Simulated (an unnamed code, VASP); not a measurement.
# WB2N4: PBEsol and r²SCAN

The system is a crystal of composition WB2N4. A relaxation of cell and atoms at the r²SCAN+rVV10 level (7 atoms, 8×8×8 k mesh) finished in 34 s in the unnamed code, on 4 threads of an Arm Neoverse V1.

Starting cell: 7 atoms, space group I4/mmm, edges of 5.145 Å, angles of 137.4°, 137.4° and 61.8°, 8.81 Å³ per atom. Relaxation of cell and atoms, computed with the unnamed code. Settings: plane waves to 500 eV with PAW; an 8×8×8 k mesh; no spin polarisation. r²SCAN+rVV10 took 34 s on 4 threads of an Arm Neoverse V1. Result: relaxed volume 8.93 Å³/atom, no gap.

The cell is the same as at the start above. Single point with forces and stress, run with VASP 6.6.1. Settings: plane waves to 600 eV with PAW (B, N, W_sv); an 8×8×8 k mesh; no spin polarisation; PBEsol. Result: no gap, pressure 0.7 GPa, largest force 0.033 eV/Å.

The r²SCAN+rVV10 run was launched with `dft run input.yaml --threads 4 --pin off --max-ram 4608MiB --backend cpu --events-out ev --progress --plain --runs-dir out`.

Times are wall-clock times, each measured once on a host shared with other jobs, which makes it rough. The unnamed code was a development build of December 2026, and later builds may differ in speed. Results belong to these settings; their convergence is not shown here.
